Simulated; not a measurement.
# What r²SCAN and PBE0 cost for CH4NO

CH4NO (SMILES [NH2+]=CO) has 7 atoms, and is taken here with a charge of +1 and with spin multiplicity 3, which need not be its ground state. A run at the PBE0/def2-TZVPD level (150 basis functions) needed 5.1 s, on 2 threads of an Intel Xeon at 2.5 GHz (Skylake/Cascade Lake).

Neighbour distances include: C–O 1.28 Å, C–N 1.29 Å, O–H 0.97 Å, N–H 1.01 to 1.02 Å. Single point, run with an electronic-structure code. Settings: def2-TZVPD (150 functions); unrestricted. PBE0 took 5.1 s on 2 threads of an Intel Xeon at 2.5 GHz (Skylake/Cascade Lake). Result: energy −169.90503 hartree.

Neighbour distances include: C–O 1.28 Å, C–N 1.29 Å, O–H 0.97 Å, N–H 1.01 to 1.02 Å. Single point, computed with an electronic-structure code. Settings: def2-SVP (62 functions); unrestricted; no search from other starts. r²SCAN-D4 took 1.8 s on 2 threads of an Intel Xeon at 2.5 GHz (Skylake/Cascade Lake). Result: energy −169.80533 hartree.

The PBE0/def2-TZVPD run was launched with `dft run input.yaml --threads 2 --pin off --max-ram 4350MiB --events-out events.jsonl --progress --plain --runs-dir runs`.

Times are wall-clock times, each measured once on a shared host, where other jobs can slow it. The program was a development build of December 2026, and later builds may differ in speed. Unless noted, its times include a search for a lower state from other starts. The results hold for the settings shown, and need not be converged.
